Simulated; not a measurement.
# CHBClIn2 at 2 levels of theory: results, times and hardware

CHBClIn2 (SMILES [B]1[CH][In]<-[Cl][In]1) has 6 atoms, and is taken here as neutral and with spin multiplicity 2. A run at the r²SCAN-D4/def2-SVP level (103 basis functions) needed 6.6 s, on 2 threads of an Arm Neoverse V1. Every run below took under a minute.

Neighbour distances include: In–Cl 2.61 to 2.71 Å, In–C 2.50 Å, In–B 2.47 Å, B–C 1.35 Å. Single points, computed with an electronic-structure code. Settings: unrestricted. Each run used 2 threads of an Arm Neoverse V1.

| Method | Basis | Energy (hartree) | Wall time | Notes |
| --- | --- | --- | --- | --- |
| r²SCAN-D4 | def2-SVP (103 functions) | −903.89164 | 6.6 s | no search from other starts; core potential |
| HF | STO-3G (74 functions) | −11882.61427 | 27 s |  |

No ratio is drawn from the two times, since the runs differ in settings. ⟨S²⟩ of the unrestricted determinant reaches 1.16, against 0.75 for a pure spin state.

The r²SCAN-D4/def2-SVP run was launched with `dft run input.yaml --threads 2 --pin off --max-ram 4350MiB --events-out events.jsonl --progress --plain --runs-dir runs`.

Each time is the wall time of a single run on a shared host, where other jobs can slow it. The times of the program are those of a development build of December 2026. Unless noted, its times include a search for a lower state from other starts. Results belong to these settings; their convergence is not shown here.
